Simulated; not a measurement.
Si3S6 at 6 levels of theory: results, times and hardware

Si3S6 has 9 atoms, and is taken here as neutral and with spin multiplicity 1. A run at the CCSD(T)/def2-SVP level (162 basis functions) finished in 32 s, on 4 threads of an Arm Neoverse V2, building on an earlier run.

Neighbour distances: S–S 2.25 Å, Si–S 1.96 to 2.20 Å. Single points, computed with an electronic-structure code. Settings: no search from other starts; started from an earlier run. Each one ran with 4 threads of an Arm Neoverse V2.

Method     Basis                      Energy (hartree)  Correlation energy (hartree)  HOMO–LUMO gap (eV)  Dipole (D)  Wall time  Notes
PBE-D4     def2-TZVP (333 functions)  −3256.54895       –                             1.67                2.76        8.0 s      also forces
r²SCAN-D4  def2-TZVP (333 functions)  −3257.73496       –                             1.93                –           17 s
B3LYP-D4   def2-TZVP (333 functions)  −3258.13632       –                             3.11                –           17 s
PBE0-D4    def2-TZVP (333 functions)  −3256.79428       –                             3.48                –           18 s
ωB97X-V    def2-TZVP (333 functions)  −3257.43190       –                             7.73                –           36 s
CCSD(T)    def2-SVP (162 functions)   −3252.25461       −1.13335                      –                   –           32 s       45 frozen orbitals

No ratio to PBE-D4/def2-TZVP is drawn for the higher levels, since the runs differ in settings.

The CCSD(T)/def2-SVP run was launched with:
    dft run in.yaml --threads 4 --pin off --events-out ev --progress --plain --max-ram 4787MiB

Times are wall-clock times, each measured once on a shared host, where other jobs can slow it. The program was a development build of December 2026, and later builds may differ in speed. The results hold for the settings shown, and need not be converged.
